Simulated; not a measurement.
# The cost of calculations on SnSiNH3

SnSiNH3 (SMILES [NH]1[SiH]=[SnH]1) has 6 atoms, and is taken here as neutral and with spin multiplicity 1. A run at the r²SCAN-D4/def2-SVP level (73 basis functions) needed 1.3 s, on 2 threads of an Arm Neoverse V1. Every run below took under ten seconds.

Neighbour distances include: Sn–Si 2.78 Å, Sn–N 2.12 Å, Si–N 1.70 Å, Sn–H 1.99 Å. Single points, computed with an electronic-structure code. Each one ran with 2 threads of an Arm Neoverse V1.
- r²SCAN-D4 (def2-SVP, 73 functions; no search from other starts; core potential): 1.3 s; energy −560.17042 hartree
- HF (STO-3G, 44 functions): 0.32 s; energy −6304.25771 hartree

No ratio is drawn from the two times, since the runs differ in settings.

The r²SCAN-D4/def2-SVP run was launched with `dft run input.yaml --threads 2 --pin off --max-ram 4350MiB --events-out events.jsonl --progress --plain --runs-dir runs`.

Each time is the wall time of a single run on a host shared with other jobs, which makes it rough. The times of the program are those of a development build of December 2026. Unless noted, its times include a search for a lower state from other starts. Results belong to these settings; their convergence is not shown here.
